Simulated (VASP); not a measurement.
# RuSi6 at 2 levels of theory: results, times and hardware

The system is a crystal of composition RuSi6. A run at the r²SCAN level (7 atoms, 8×8×6 k mesh) finished in 21 min in VASP, with 1 MPI rank on an AMD EPYC (Zen 5).

Cell: 7 atoms, space group Cmmm, edges of 5.566, 5.566 and 5.571 Å, angles of 90°, 90° and 135.3°, 17.35 Å³ per atom. Single points with forces and stress, run with VASP 6.6.1. Settings: an 8×8×6 k mesh; no spin polarisation.
- PBE (plane waves to 520 eV with PAW (Ru_pv, Si)): 4.1 min with 1 MPI rank on an Intel Xeon Platinum 8488C (Sapphire Rapids); no gap, pressure −0.1 GPa, largest force 0.007 eV/Å
- r²SCAN (plane waves to 550 eV with PAW (Ru_pv, Si)): 21 min with 1 MPI rank on an AMD EPYC (Zen 5); no gap, pressure −2.6 GPa, largest force 0.088 eV/Å

No cost ratio is given, since the runs differ in hardware and settings. The time of r²SCAN includes a first step with PBE, which took 5.2 min.

Each step of the r²SCAN run was launched with `mpirun -np 1 vasp_std > vasp.out`.

Times are wall-clock times, each measured once on a shared host, where other jobs can slow it. The results hold for the settings shown, and need not be converged.
